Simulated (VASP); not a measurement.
# What LDA and r²SCAN cost for LiBi

The system is a crystal of composition LiBi. A run at the r²SCAN level (2 atoms, 12×12×12 k mesh) needed 5.5 min in VASP, with 1 MPI rank on an Intel Xeon. Every run below took under ten minutes.

Starting cell: 2 atoms, space group P4/mmm, edges of 3.280, 3.280 and 4.428 Å, angles of 90°, 23.82 Å³ per atom. Relaxations of cell and atoms, computed with VASP 6.6.1. Settings: no spin polarisation.
- LDA (plane waves to 600 eV with PAW (Bi_d, Li_sv); 8×8×6 mesh): 4.5 min with 1 MPI rank on an AMD EPYC 7R13 (Zen 3); relaxed volume 22.16 Å³/atom, no gap
- PBEsol (plane waves to 750 eV with PAW (Bi_d, Li_sv); 12×12×9 mesh): 4.4 min with 1 MPI rank on an AMD EPYC (Zen 5); relaxed volume 23.14 Å³/atom, no gap

No cost ratio is given, since the runs differ in hardware and settings.

Another cell: 2 atoms, space group Fm-3m, edges of 4.078 Å, angles of 60°, 23.98 Å³ per atom. Single point, run with VASP 6.6.1. Settings: plane waves to 830 eV with PAW (Bi_d, Li_sv); a 12×12×12 k mesh; no spin polarisation. r²SCAN took 5.5 min with 1 MPI rank on an Intel Xeon. Result: no gap, pressure −0.1 GPa.

The time of r²SCAN includes a first step with PBE, which took 59 s.

Each step of the r²SCAN run was launched with `mpirun -np 1 vasp_std > vasp.out`.

Each time is the wall time of a single run on a shared host, where other jobs can slow it. Results belong to these settings; their convergence is not shown here.
